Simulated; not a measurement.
# C5H6O4 at 2 levels of theory: results, times and hardware

C5H6O4 (SMILES O=COC1OCCC1=O) has 15 atoms, and is taken here as neutral and with spin multiplicity 1. A run at the r²SCAN-D4/def2-SVP level (156 basis functions) needed 2.2 s, on 4 threads of an Arm Neoverse V1. Every run below took under ten seconds.

Neighbour distances: C–O 1.19 to 1.44 Å, C–C 1.51 to 1.54 Å, C–H 1.09 to 1.10 Å. Single points, run with an electronic-structure code. Each run used 4 threads of an Arm Neoverse V1.

| Method | Basis | Energy (hartree) | Wall time | Notes |
| --- | --- | --- | --- | --- |
| r²SCAN-D4 | def2-SVP (156 functions) | −494.39526 | 2.2 s | no search from other starts |
| HF | STO-3G (51 functions) | −485.87424 | 0.26 s |  |

No ratio is drawn from the two times, since the runs differ in settings.

The r²SCAN-D4/def2-SVP run was launched with `dft run input.yaml --threads 4 --pin off --max-ram 7830MiB --events-out events.jsonl --progress --plain --runs-dir runs`.

Times are wall-clock times, each measured once on a host shared with other jobs, which makes it rough. The program was a development build of December 2026, and later builds may differ in speed. Unless noted, its times include a search for a lower state from other starts. Results belong to these settings; their convergence is not shown here.
